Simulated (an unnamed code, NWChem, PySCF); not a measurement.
The cost of calculations on CH4FGa

CH4FGa (SMILES [CH3][GaH][F]) has 7 atoms, and is taken here as neutral and with spin multiplicity 1. A run at the CCSD(T)/def2-TZVP level (134 basis functions) finished in 53 s in the unnamed code, on 1 thread of an Intel Xeon at 2.5 GHz (Skylake/Cascade Lake).

Neighbour distances: Ga–F 1.77 Å, Ga–C 1.97 Å, Ga–H 1.58 Å, C–H 1.09 to 1.10 Å. Single points, run with the unnamed code. Each one ran with 1 thread of an Intel Xeon at 2.5 GHz (Skylake/Cascade Lake).

Method   Basis                       Energy (hartree)  Correlation energy (hartree)  HOMO–LUMO gap (eV)  Dipole (D)  Wall time  Notes
PBE0     def2-TZVPD (167 functions)  −2064.91089       –                             7.26                2.73        11 s       also forces
CCSD(T)  def2-TZVP (134 functions)   −2063.67516       −0.68901                      –                   –           53 s       11 frozen orbitals

No ratio is drawn from the two times, since the runs differ in settings.

Another geometry was used too. Neighbour distances: Ga–F 1.77 Å, Ga–C 1.95 Å, Ga–H 1.56 Å, C–H 1.09 Å. Single points with forces, run with NWChem 7.3.0. Settings: def2-SVP (80 functions). Each run used 1 thread of an Intel Xeon Platinum 8488C (Sapphire Rapids).

Method  Energy (hartree)  HOMO–LUMO gap (eV)  Dipole (D)
TPSS    −2064.90288       5.43                2.42
HF      −2062.56620       13.30               2.88
PBE0    −2064.49157       7.35                2.60

The geometry is the same as just above. Single point, computed with PySCF 2.14.0. Settings: x2c-TZVPPall (166 functions); sfX2C; MP2 (11 frozen orbitals). Result: energy −2082.71252 hartree, correlation energy −0.67461 hartree.

The CCSD(T)/def2-TZVP run was launched with:
    dft run input.yaml --threads 1 --pin off --max-ram 2610MiB --events-out events.jsonl --progress --plain --runs-dir runs

Times are wall-clock times, each measured once on a host shared with other jobs, which makes it rough. The unnamed code was a development build of December 2026, and later builds may differ in speed. Unless noted, its times include a search for a lower state from other starts. The results hold for the settings shown, and need not be converged.
